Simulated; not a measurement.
# The cost of calculations on AlAsH4

AlAsH4 has 6 atoms, and is taken here as neutral and with spin multiplicity 3, which need not be its ground state. A run at the CCSDT(Q)/cc-pVTZ level (133 basis functions) needed 70 s, on one NVIDIA H100 GPU and 2 threads of an AMD EPYC 7R13 (Zen 3).

Neighbour distances: Al–As 2.43 Å, As–H 1.52 Å, Al–H 1.59 Å. Single points, run with an electronic-structure code. Settings: cc-pVTZ (133 functions); unrestricted.

| Method | Energy (hartree) | Correlation energy (hartree) | Wall time | Hardware | Notes |
| --- | --- | --- | --- | --- | --- |
| LDA | −2476.21918 | – | 18 s | 1 × NVIDIA H100 + 2 threads, AMD EPYC 7R13 (Zen 3) |  |
| PBE | −2480.12716 | – | 17 s | 1 × NVIDIA H100 + 2 threads, AMD EPYC 7R13 (Zen 3) |  |
| r²SCAN | −2480.57266 | – | 16 s | 1 × NVIDIA H100 + 2 threads, AMD EPYC 7R13 (Zen 3) |  |
| HF | −2478.35862 | – | 8.0 s | 1 thread, AMD EPYC 7R13 (Zen 3) |  |
| B3LYP | −2480.67573 | – | 16 s | 1 × NVIDIA H100 + 2 threads, AMD EPYC 7R13 (Zen 3) |  |
| PBE0 | −2480.21675 | – | 11 s | 1 × NVIDIA H100 + 2 threads, AMD EPYC 7R13 (Zen 3) |  |
| ωB97M-V | −2480.43907 | – | 17 s | 1 × NVIDIA H100 + 2 threads, AMD EPYC 7R13 (Zen 3) |  |
| B2PLYP | −2480.06306 | – | 11 s | 1 × NVIDIA H100 + 2 threads, AMD EPYC 7R13 (Zen 3) | 19 frozen orbitals |
| RPA@PBE | −2478.78277 | −0.47054 | 21 s | 1 × NVIDIA H100 + 2 threads, AMD EPYC 7R13 (Zen 3) | 19 frozen orbitals |
| CCSD(T) | −2478.62212 | −0.26347 | 15 s | 1 × NVIDIA H100 + 2 threads, AMD EPYC 7R13 (Zen 3) | 19 frozen orbitals |
| CCSDT(Q) | −2478.62438 | −0.26573 | 70 s | 1 × NVIDIA H100 + 2 threads, AMD EPYC 7R13 (Zen 3) | 19 frozen orbitals |

No ratio to PBE is drawn for the higher levels, because of searches for a lower state. CCSDT(Q) lies 2.26 millihartree below CCSD(T). A busy host probably lengthened several of these runs.

Another geometry was used too. Neighbour distances: Al–As 2.58 Å, As–H 1.52 Å, Al–H 1.60 to 1.65 Å. Single points, run with an electronic-structure code. Settings: cc-pVDZ (65 functions); unrestricted. Hardware for each run: 1 thread of an Arm Neoverse V2.

| Method | Energy (hartree) | Correlation energy (hartree) | Wall time | Notes |
| --- | --- | --- | --- | --- |
| PBE | −2480.09284 | – | 2.0 s |  |
| MP2 | −2478.49773 | −0.16583 | 0.63 s | 19 frozen orbitals; density fitting |

No cost ratio is given, since the runs differ in settings.

The CCSDT(Q)/cc-pVTZ run was launched with `dft run in.yaml --threads 2 --pin off --events-out ev --progress --plain --max-ram 24576MiB --backend cuda --devices 0, --max-vram 18GiB`.

Each time is the wall time of a single run on a host shared with other jobs, which makes it rough. Other jobs may have used the GPU too. The times of the program are those of a development build of December 2026. Unless noted, its times include a search for a lower state from other starts. Results belong to these settings; their convergence is not shown here.
